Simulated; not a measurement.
# MoAl24N25: results and run times by method

The system is a slab of composition MoAl24N25. A run at the HSE06 level (50 atoms, 1×1×1 k mesh) needed 9.3 min, on 7 threads of an Arm Neoverse V2. Every run below took under ten minutes.

Starting cell: 50 atoms, edges of 15.569, 15.569 and 15.000 Å, angles of 90°, 90° and 120°. Relaxation of the atoms, computed with an electronic-structure code. Further output: populations. Settings: plane waves to 420 eV with PAW; a 1×1×1 k mesh; spin-polarised. PBEsol took 4.9 min on 7 threads of an Arm Neoverse V2. Result: gap 0.36 eV, net moment 1.00 μB.

Cell: 50 atoms, edges of 15.569, 15.569 and 15.000 Å, angles of 90°, 90° and 120°. Its atoms' positions may differ from those above. Single point with forces, populations and analysis of states, run with an electronic-structure code. Settings: plane waves to 420 eV with PAW; a 1×1×1 k mesh; spin-polarised. HSE06 took 9.3 min on 7 threads of an Arm Neoverse V2. Result: gap 1.47 eV, largest force 0.428 eV/Å, net moment 1.00 μB.

The HSE06 run was launched with `dft run in.yaml --threads 7 --pin off --max-ram 13300MiB --runs-dir r --events-out ev --progress --plain`.

Each time is the wall time of a single run on a shared host, where other jobs can slow it. The program was a development build of December 2026, and later builds may differ in speed. With spin, its times can include a search for a lower state. Gaps lie between the cell's highest filled and lowest empty level on the k mesh. Results belong to these settings; their convergence is not shown here.
